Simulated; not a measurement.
# Timings for C7H7OS: HF and r²SCAN

C7H7OS (SMILES C#Cc1s[cH+]oc1CC) has 16 atoms, and is taken here with a charge of +1 and with spin multiplicity 1. A run at the r²SCAN-D4/def2-SVP level (165 basis functions) finished in 2.9 s, on 4 threads of an Arm Neoverse V1. Every run below took under ten seconds.

Neighbour distances: C–S 1.68 to 1.75 Å, C–O 1.29 to 1.34 Å, C–C 1.20 to 1.54 Å, C–H 1.05 to 1.09 Å. Single points, run with an electronic-structure code. Hardware for each run: 4 threads of an Arm Neoverse V1.

| Method | Basis | Energy (hartree) | Wall time | Notes |
| --- | --- | --- | --- | --- |
| r²SCAN-D4 | def2-SVP (165 functions) | −743.41626 | 2.9 s | no search from other starts |
| HF | STO-3G (56 functions) | −732.67424 | 0.30 s |  |

No cost ratio is given, since the runs differ in settings.

The r²SCAN-D4/def2-SVP run was launched with `dft run input.yaml --threads 4 --pin off --max-ram 7830MiB --events-out events.jsonl --progress --plain --runs-dir runs`.

Each time is the wall time of a single run on a host shared with other jobs, which makes it rough. The times of the program are those of a development build of December 2026. Unless noted, its times include a search for a lower state from other starts. The results hold for the settings shown, and need not be converged.
